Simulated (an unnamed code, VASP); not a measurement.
# How long does r²SCAN take for ZnGe3O4?

The system is a crystal of composition ZnGe3O4. A relaxation of cell and atoms at the r²SCAN+rVV10 level (8 atoms, 4×8×4 k mesh) took 2.6 min in the unnamed code, on 4 threads of an Arm Neoverse V1.

Starting cell: 8 atoms, space group Pm, edges of 6.501, 3.090 and 5.670 Å, angles of 90°, 77.2° and 90°, 13.88 Å³ per atom. Relaxation of cell and atoms, run with the unnamed code. Settings: plane waves to 500 eV with PAW; a 4×8×4 k mesh; no spin polarisation. r²SCAN+rVV10 took 2.6 min on 4 threads of an Arm Neoverse V1. Result: relaxed volume 13.80 Å³/atom, gap 0.58 eV.

The cell is the same as at the start above. Single point with forces and stress, computed with VASP 6.6.1. Settings: plane waves to 600 eV with PAW (Ge_d, O, Zn); a 4×6×4 k mesh; no spin polarisation; PBEsol. Result: gap 0.38 eV, pressure 0.1 GPa, largest force 0.077 eV/Å.

The r²SCAN+rVV10 run was launched with `dft run input.yaml --threads 4 --pin off --max-ram 4608MiB --backend cpu --events-out ev --progress --plain --runs-dir out`.

Times are wall-clock times, each measured once on a shared host, where other jobs can slow it. The times of the unnamed code are those of a development build of December 2026. Gaps are read on the k mesh, which can miss the band edges. Results belong to these settings; their convergence is not shown here.
